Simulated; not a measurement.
# How long does B3LYP take for CH6AlBTe?

CH6AlBTe (SMILES CB[Te][AlH2]) has 10 atoms, and is taken here as neutral and with spin multiplicity 1. A geometry optimisation at the B3LYP-D4/def2-SVPD level (147 basis functions) took 78 s, on 1 thread of an Arm Neoverse V1. Every run below took under five minutes.

Neighbour distances at the start include: Al–Te 2.56 Å, B–Te 2.18 Å, B–C 1.56 Å, Al–H 1.60 Å. Geometry optimisations, run with an electronic-structure code. Settings: def2-SVPD (147 functions); core potential. Each one ran with 1 thread of an Arm Neoverse V1.

| Method | Energy (hartree) | Dipole (D) | Wall time |
| --- | --- | --- | --- |
| PBE-D4 | −576.67009 | 1.00 | 32 s |
| B3LYP-D4 | −577.05085 | 1.11 | 78 s |

No cost ratio is given, because of possibly different numbers of steps.

The B3LYP-D4 run was launched with `dft run input.yaml --threads 1 --pin off --max-ram 2560MiB --backend cpu --events-out ev --progress --plain --runs-dir out`.

Times are wall-clock times, each measured once on a shared host, where other jobs can slow it. The program was a development build of December 2026, and later builds may differ in speed. Unless noted, its times include a search for a lower state from other starts. The results hold for the settings shown, and need not be converged.
